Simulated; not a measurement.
# What LDA and r²SCAN cost for Mg6YAl

The system is a crystal of composition Mg6YAl. A run at the r²SCAN level (8 atoms, 8×6×6 k mesh) needed 3.5 min, on 2 threads of an Intel Xeon at 2.5 GHz (Skylake/Cascade Lake). Every run below took under five minutes.

Cell: 8 atoms, space group Amm2, edges of 5.093, 6.223 and 6.659 Å, angles of 117.9°, 90° and 90°, 23.32 Å³ per atom. Single points with forces, stress, Bader charges and fields on a grid, run with an electronic-structure code. Settings: an 8×6×6 k mesh; no spin polarisation. Each run used 2 threads of an Intel Xeon at 2.5 GHz (Skylake/Cascade Lake).

| Method | Basis | Gap (eV) | Pressure (GPa) | Largest force (eV/Å) | Wall time |
| --- | --- | --- | --- | --- | --- |
| LDA | PAW, 420 eV | none | −2.6 | 0.078 | 1.7 min |
| r²SCAN | PAW, 500 eV | none | −0.5 | 0.048 | 3.5 min |

No ratio is drawn from the two times, since the runs differ in settings.

The r²SCAN run was launched with `dft run input.yaml --threads 2 --pin off --max-ram 4096MiB --backend cpu --events-out ev --progress --plain --runs-dir out`.

Each time is the wall time of a single run on a host shared with other jobs, which makes it rough. The program was a development build of December 2026, and later builds may differ in speed. Results belong to these settings; their convergence is not shown here.
